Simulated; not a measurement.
# The cost of calculations on GaAlSnH2F2

GaAlSnH2F2 has 7 atoms, and is taken here as neutral and with spin multiplicity 1. A run at the r²SCAN-D4/def2-SVP level (114 basis functions) took 1.9 s, on 2 threads of an Intel Xeon 6975P-C (Granite Rapids). Every run below took under ten seconds.

Neighbour distances include: Al–Sn 2.69 Å, Ga–F 2.19 to 2.23 Å, Al–F 1.82 to 1.83 Å, Sn–H 1.80 Å. Single points, run with an electronic-structure code. Each run used 2 threads of an Intel Xeon 6975P-C (Granite Rapids).
- r²SCAN-D4 (def2-SVP, 114 functions; no search from other starts; core potential): 1.9 s; energy −2582.08470 hartree, HOMO–LUMO gap 1.28 eV
- HF (STO-3G, 66 functions): 8.4 s; energy −8300.42922 hartree

No ratio is drawn from the two times, since the runs differ in settings.

The r²SCAN-D4/def2-SVP run was launched with `dft run input.yaml --threads 2 --pin off --max-ram 4350MiB --events-out events.jsonl --progress --plain --runs-dir runs`.

Times are wall-clock times, each measured once on a host shared with other jobs, which makes it rough. The program was a development build of December 2026, and later builds may differ in speed. Unless noted, its times include a search for a lower state from other starts. The results hold for the settings shown, and need not be converged.
